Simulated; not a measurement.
# TaSn2 at 2 levels of theory: results, times and hardware

The system is a crystal of composition TaSn2. A relaxation of cell and atoms at the r²SCAN level (3 atoms, 6×6×6 k mesh) took 13 s, on 1 thread of a virtual AMD Turin (Zen 5). Every run below took under a minute.

Starting cell: 3 atoms, space group Fm-3m, edges of 4.524 Å, angles of 60°, 21.83 Å³ per atom. Relaxations of cell and atoms, computed with an electronic-structure code. Settings: a 6×6×6 k mesh; no spin polarisation.
- PBE (plane waves to 420 eV with PAW): 8.4 s on 1 thread of an Intel Xeon Platinum 8488C (Sapphire Rapids); relaxed volume 25.85 Å³/atom, no gap
- r²SCAN (plane waves to 500 eV with PAW): 13 s on 1 thread of a virtual AMD Turin (Zen 5); relaxed volume 25.30 Å³/atom, no gap

No cost ratio is given, since the runs differ in hardware and settings.

The r²SCAN run was launched with `dft run input.yaml --threads 1 --pin off --max-ram 3072MiB --backend cpu --events-out ev --progress --plain --runs-dir out`.

Each time is the wall time of a single run on a shared host, where other jobs can slow it. The times of the program are those of a development build of December 2026. The results hold for the settings shown, and need not be converged.
